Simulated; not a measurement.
# Timings for MgSiH2ClF: PBE, CCSD(T) and more

MgSiH2ClF has 6 atoms, and is taken here as neutral and with spin multiplicity 1. A run at the CCSD(T)/def2-TZVPP level (175 basis functions) took 68 s, on 2 threads of an Arm Neoverse V1. Every run below took under five minutes.

Neighbour distances: Si–Cl 2.09 Å, Mg–Si 2.56 Å, Mg–F 1.75 Å, Si–H 1.49 Å. Single points, computed with an electronic-structure code. Settings: def2-TZVPP (175 functions). Each one ran with 2 threads of an Arm Neoverse V1.
- PBE-D4: 1.9 s; energy −1050.44271 hartree
- r²SCAN-D4: 5.5 s; energy −1050.87317 hartree
- B3LYP-D4: 2.8 s; energy −1051.06474 hartree
- PBE0-D4: 3.1 s; energy −1050.52580 hartree, HOMO–LUMO gap 6.01 eV
- ωB97M-V: 11 s; energy −1050.91484 hartree
- CCSD(T) (12 frozen orbitals): 68 s; energy −1049.65246 hartree, correlation energy −0.82414 hartree

With matching settings and hardware, r²SCAN-D4 took about 2.9 times as long as PBE-D4, ωB97M-V about 5.8 times and CCSD(T) about 36 times.

The CCSD(T) run was launched with `dft run in.yaml --threads 2 --pin off --events-out ev --progress --plain --max-ram 4352MiB`.

Times are wall-clock times, each measured once on a shared host, where other jobs can slow it. The times of the program are those of a development build of December 2026. Unless noted, its times include a search for a lower state from other starts. Results belong to these settings; their convergence is not shown here.
